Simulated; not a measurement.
# AlSiH4Br: results and run times by method

AlSiH4Br has 7 atoms, and is taken here with a charge of +1 and with spin multiplicity 2. A run at the CCSD(T)/def2-mTZVPP level (105 basis functions) needed 40 s, on 2 threads of an AMD EPYC 7B13 (Zen 3). Every run below took under a minute.

Neighbour distances: Al–Br 2.26 Å, Al–Si 2.45 Å, Si–H 1.49 Å, Al–H 1.58 Å. Single points, computed with an electronic-structure code. Settings: unrestricted. Hardware for each run: 2 threads of an AMD EPYC 7B13 (Zen 3).
- r²SCAN0 (def2-TZVPP, 188 functions; also forces): 15 s; energy −3108.11416 hartree
- CCSD(T) (def2-mTZVPP, 105 functions; 19 frozen orbitals): 40 s; energy −3105.73775 hartree, correlation energy −0.42089 hartree

No ratio is drawn from the two times, since the runs differ in settings.

The CCSD(T)/def2-mTZVPP run was launched with `dft run in.yaml --threads 2 --pin off --events-out ev --progress --plain --max-ram 4352MiB`.

Each time is the wall time of a single run on a host shared with other jobs, which makes it rough. The program was a development build of December 2026, and later builds may differ in speed. Unless noted, its times include a search for a lower state from other starts. The results hold for the settings shown, and need not be converged.
